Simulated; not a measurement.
# Timings for CGaMgN: PBE0 and CCSD(T)

CGaMgN has 4 atoms, and is taken here as neutral and with spin multiplicity 1. A run at the CCSD(T)/def2-TZVPP level (142 basis functions) took 78 s, on 1 thread of an Arm Neoverse V1. Every run below took under five minutes.

Neighbour distances: Mg–Ga 3.04 Å, Ga–C 2.12 Å, C–N 1.17 Å. Single points, computed with an electronic-structure code. Each one ran with 1 thread of an Arm Neoverse V1.
- PBE0 (def2-TZVPD, 163 functions; also forces): 8.4 s; energy −2217.33330 hartree, HOMO–LUMO gap 3.38 eV, dipole 4.35 D
- CCSD(T) (def2-TZVPP, 142 functions; 12 frozen orbitals): 78 s; energy −2215.96949 hartree, correlation energy −0.77002 hartree

No cost ratio is given, since the runs differ in settings.

The CCSD(T)/def2-TZVPP run was launched with `dft run input.yaml --threads 1 --pin off --max-ram 2610MiB --events-out events.jsonl --progress --plain --runs-dir runs`.

Times are wall-clock times, each measured once on a shared host, where other jobs can slow it. The program was a development build of December 2026, and later builds may differ in speed. Unless noted, its times include a search for a lower state from other starts. The results hold for the settings shown, and need not be converged.
